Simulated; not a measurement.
How long does r²SCAN take for AlSnNH4?

AlSnNH4 has 7 atoms, and is taken here as neutral and with spin multiplicity 1. A run at the r²SCAN-D4/def2-SVP level (78 basis functions) took 3.6 s, on 1 thread of an Intel Xeon at 2.5 GHz (Skylake/Cascade Lake). Every run below took under ten seconds.

Neighbour distances: Sn–N 1.82 Å, Al–H 1.55 to 1.56 Å, N–H 1.01 Å. No bond of normal length joins AlH3 and SnNH, which come within 3.09 Å. Single points, run with an electronic-structure code. Each run used 1 thread of an Intel Xeon at 2.5 GHz (Skylake/Cascade Lake).

Method     Basis                    Energy (hartree)  Wall time  Notes
r²SCAN-D4  def2-SVP (78 functions)  −513.69780        3.6 s      no search from other starts; core potential
HF         STO-3G (45 functions)    −6258.24238       2.1 s

No cost ratio is given, since the runs differ in settings.

The r²SCAN-D4/def2-SVP run was launched with:
    dft run input.yaml --threads 1 --pin off --max-ram 2610MiB --events-out events.jsonl --progress --plain --runs-dir runs

Each time is the wall time of a single run on a host shared with other jobs, which makes it rough. The program was a development build of December 2026, and later builds may differ in speed. Unless noted, its times include a search for a lower state from other starts. The results hold for the settings shown, and need not be converged.
